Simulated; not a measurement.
# How long does PBE0 take for InBr3?

InBr3 has 4 atoms, and is taken here as neutral and with spin multiplicity 3, which need not be its ground state. A run at the PBE0-D4/def2-TZVP level (194 basis functions) finished in 25 s, on 2 threads of an Arm Neoverse V2. Every run below took under a minute.

Neighbour distances: In–Br 2.46 Å. Single points, computed with an electronic-structure code. Settings: def2-TZVP (194 functions); unrestricted; no search from other starts; core potential. Hardware for each run: 2 threads of an Arm Neoverse V2.

| Method | Energy (hartree) | Wall time | Notes |
| --- | --- | --- | --- |
| PBE-D4 | −7911.49045 | 14 s | started from an earlier run |
| r²SCAN-D4 | −7912.66341 | 27 s | started from an earlier run |
| PBE0-D4 | −7911.73661 | 25 s |  |

No ratio to PBE-D4 is drawn for r²SCAN-D4 or PBE0-D4, because of different settings or a start from an earlier run.

The PBE0-D4 run was launched with `dft run in.yaml --threads 2 --pin off --events-out ev --progress --plain --max-ram 4352MiB`.

Times are wall-clock times, each measured once on a host shared with other jobs, which makes it rough. The program was a development build of December 2026, and later builds may differ in speed. Results belong to these settings; their convergence is not shown here.
